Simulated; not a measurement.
# Si3H4Te: results and run times by method

Si3H4Te (SMILES [SiH2]=[Si]1[SiH2][Te]1) has 8 atoms, and is taken here as neutral and with spin multiplicity 1. A run at the r²SCAN-D4/def2-SVP level (100 basis functions) needed 1.1 s, on 2 threads of an Intel Xeon 6975P-C (Granite Rapids). Every run below took under ten seconds.

Neighbour distances: Si–Te 2.45 to 2.77 Å, Si–Si 2.23 to 2.33 Å, Si–H 1.46 to 1.48 Å. Single points, computed with an electronic-structure code. Each run used 2 threads of an Intel Xeon 6975P-C (Granite Rapids).

| Method | Basis | Energy (hartree) | HOMO–LUMO gap (eV) | Wall time | Notes |
| --- | --- | --- | --- | --- | --- |
| r²SCAN-D4 | def2-SVP (100 functions) | −1138.60548 | 1.07 | 1.1 s | no search from other starts; core potential |
| HF | STO-3G (58 functions) | −7406.18462 | – | 0.38 s |  |

No cost ratio is given, since the runs differ in settings.

The r²SCAN-D4/def2-SVP run was launched with `dft run input.yaml --threads 2 --pin off --max-ram 4350MiB --events-out events.jsonl --progress --plain --runs-dir runs`.

Times are wall-clock times, each measured once on a shared host, where other jobs can slow it. The times of the program are those of a development build of December 2026. Unless noted, its times include a search for a lower state from other starts. The results hold for the settings shown, and need not be converged.
